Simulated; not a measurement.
# C5H3F: results and run times by method

C5H3F (SMILES C#CCC#CF) has 9 atoms, and is taken here as neutral and with spin multiplicity 1. A run at the CCSD(T)/def2-SVP level (99 basis functions) needed 17 s, on 2 threads of an Intel Xeon at 2.5 GHz (Skylake/Cascade Lake).

Neighbour distances: C–F 1.28 Å, C–C 1.21 to 1.47 Å, C–H 1.07 to 1.11 Å. Single points, run with an electronic-structure code. Each one ran with 2 threads of an Intel Xeon at 2.5 GHz (Skylake/Cascade Lake).
- MP2 (def2-TZVPP, 228 functions; 6 frozen orbitals): 14 s; energy −291.47499 hartree, correlation energy −1.00789 hartree
- CCSD(T) (def2-SVP, 99 functions; 6 frozen orbitals): 17 s; energy −291.00643 hartree, correlation energy −0.87757 hartree

No cost ratio is given, since the runs differ in settings.

Another geometry was used too. Neighbour distances: C–F 1.29 Å, C–C 1.19 to 1.45 Å, C–H 1.05 to 1.10 Å. Single point, computed with an electronic-structure code. Settings: def2-SVP (99 functions); no search from other starts. r²SCAN-D4 took 3.3 s on 2 threads of an Intel Xeon at 2.5 GHz (Skylake/Cascade Lake). Result: energy −291.61325 hartree, HOMO–LUMO gap 6.92 eV.

The CCSD(T)/def2-SVP run was launched with `dft run input.yaml --threads 2 --pin off --max-ram 5220MiB --events-out events.jsonl --progress --plain --runs-dir runs`.

Each time is the wall time of a single run on a host shared with other jobs, which makes it rough. The program was a development build of December 2026, and later builds may differ in speed. Unless noted, its times include a search for a lower state from other starts. The results hold for the settings shown, and need not be converged.
